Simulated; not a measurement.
# How long does CCSD(T) take for CH3LiSe?

CH3LiSe has 6 atoms, and is taken here as neutral and with spin multiplicity 1. A run at the CCSD(T)/def2-TZVPP level (140 basis functions) needed 18 s, on 2 threads of an Arm Neoverse V2.

Neighbour distances include: C–Se 1.78 Å, Li–Se 2.84 Å, Li–C 2.03 Å, Se–H 1.54 Å. Single points, computed with an electronic-structure code. Settings: def2-TZVPP (140 functions). Each run used 2 threads of an Arm Neoverse V2.

| Method | Energy (hartree) | Correlation energy (hartree) | HOMO–LUMO gap (eV) | Wall time | Notes |
| --- | --- | --- | --- | --- | --- |
| PBE-D4 | −2448.43626 | – | – | 1.9 s |  |
| r²SCAN-D4 | −2448.82605 | – | – | 3.5 s |  |
| B3LYP-D4 | −2448.92589 | – | – | 1.7 s |  |
| PBE0-D4 | −2448.51405 | – | 2.66 | 1.8 s |  |
| ωB97M-V | −2448.69600 | – | – | 6.5 s |  |
| CCSD(T) | −2447.32774 | −0.54702 | – | 18 s | 10 frozen orbitals |

At the same numerical settings on the same kind of machine, r²SCAN-D4 took about 1.9 times as long as PBE-D4, ωB97M-V about 3.5 times and CCSD(T) about 9.7 times.

The CCSD(T) run was launched with `dft run in.yaml --threads 2 --pin off --events-out ev --progress --plain --max-ram 4352MiB`.

Each time is the wall time of a single run on a shared host, where other jobs can slow it. The program was a development build of December 2026, and later builds may differ in speed. Unless noted, its times include a search for a lower state from other starts. The results hold for the settings shown, and need not be converged.
